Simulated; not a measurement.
# SnSi2NH3: results and run times by method

SnSi2NH3 has 7 atoms, and is taken here as neutral and with spin multiplicity 1. A run at the r²SCAN-D4/def2-SVP level (91 basis functions) took 1.5 s, on 1 thread of an Intel Xeon 6975P-C (Granite Rapids). Every run below took under ten seconds.

Neighbour distances include: Sn–Si 2.64 Å, Si–Si 2.76 Å, Si–N 1.69 Å, Sn–H 1.81 Å. Single points, run with an electronic-structure code. Each run used 1 thread of an Intel Xeon 6975P-C (Granite Rapids).

| Method | Basis | Energy (hartree) | HOMO–LUMO gap (eV) | Wall time | Notes |
| --- | --- | --- | --- | --- | --- |
| r²SCAN-D4 | def2-SVP (91 functions) | −849.54968 | 1.20 | 1.5 s | no search from other starts; core potential |
| HF | STO-3G (53 functions) | −6589.86702 | – | 0.68 s |  |

No cost ratio is given, since the runs differ in settings.

The r²SCAN-D4/def2-SVP run was launched with `dft run input.yaml --threads 1 --pin off --max-ram 2610MiB --events-out events.jsonl --progress --plain --runs-dir runs`.

Each time is the wall time of a single run on a shared host, where other jobs can slow it. The program was a development build of December 2026, and later builds may differ in speed. Unless noted, its times include a search for a lower state from other starts. Results belong to these settings; their convergence is not shown here.
